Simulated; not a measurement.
# SiP2 at 2 levels of theory: results, times and hardware

The system is a crystal of composition SiP2. A relaxation of cell and atoms at the r²SCAN level (6 atoms, 10×10×10 k mesh) took 35 s, on 1 thread of a virtual AMD Turin (Zen 5).

Starting cell: 6 atoms, space group Fd-3m, edges of 5.071 Å, angles of 60°, 15.37 Å³ per atom. Relaxations of cell and atoms, computed with an electronic-structure code. Settings: a 10×10×10 k mesh; no spin polarisation.

| Method | Basis | Relaxed volume (Å³/atom) | Gap (eV) | Wall time | Hardware |
| --- | --- | --- | --- | --- | --- |
| PBE | PAW, 420 eV | 15.48 | none | 35 s | 1 thread, Intel Xeon Platinum 8259CL (Cascade Lake) |
| r²SCAN | PAW, 500 eV | 15.47 | none | 35 s | 1 thread, virtual AMD Turin (Zen 5) |

No cost ratio is given, since the runs differ in hardware and settings.

The r²SCAN run was launched with `dft run input.yaml --threads 1 --pin off --max-ram 3072MiB --backend cpu --events-out ev --progress --plain --runs-dir out`.

Times are wall-clock times, each measured once on a shared host, where other jobs can slow it. The program was a development build of December 2026, and later builds may differ in speed. The results hold for the settings shown, and need not be converged.
